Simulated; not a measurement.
# Timings for InGaGeH3Cl: HF and r²SCAN

InGaGeH3Cl has 7 atoms, and is taken here as neutral and with spin multiplicity 1. A run at the r²SCAN-D4/def2-SVP level (123 basis functions) finished in 1.9 s, on 2 threads of an Intel Xeon Platinum 8488C (Sapphire Rapids).

Neighbour distances include: In–Ge 3.11 Å, In–Cl 2.82 Å, Ge–Cl 2.43 Å, Ga–Cl 2.52 Å. No bond of normal length joins InGaGeH2Cl and H, which come within 2.37 Å. Single points, run with an electronic-structure code. Each one ran with 2 threads of an Intel Xeon Platinum 8488C (Sapphire Rapids).

| Method | Basis | Energy (hartree) | HOMO–LUMO gap (eV) | Wall time | Notes |
| --- | --- | --- | --- | --- | --- |
| r²SCAN-D4 | def2-SVP (123 functions) | −4653.39961 | 3.18 | 1.9 s | no search from other starts; core potential |
| HF | STO-3G (75 functions) | −10091.69245 | – | 8.4 s |  |

No ratio is drawn from the two times, since the runs differ in settings.

The r²SCAN-D4/def2-SVP run was launched with `dft run input.yaml --threads 2 --pin off --max-ram 4350MiB --events-out events.jsonl --progress --plain --runs-dir runs`.

Each time is the wall time of a single run on a shared host, where other jobs can slow it. The times of the program are those of a development build of December 2026. Unless noted, its times include a search for a lower state from other starts. The results hold for the settings shown, and need not be converged.
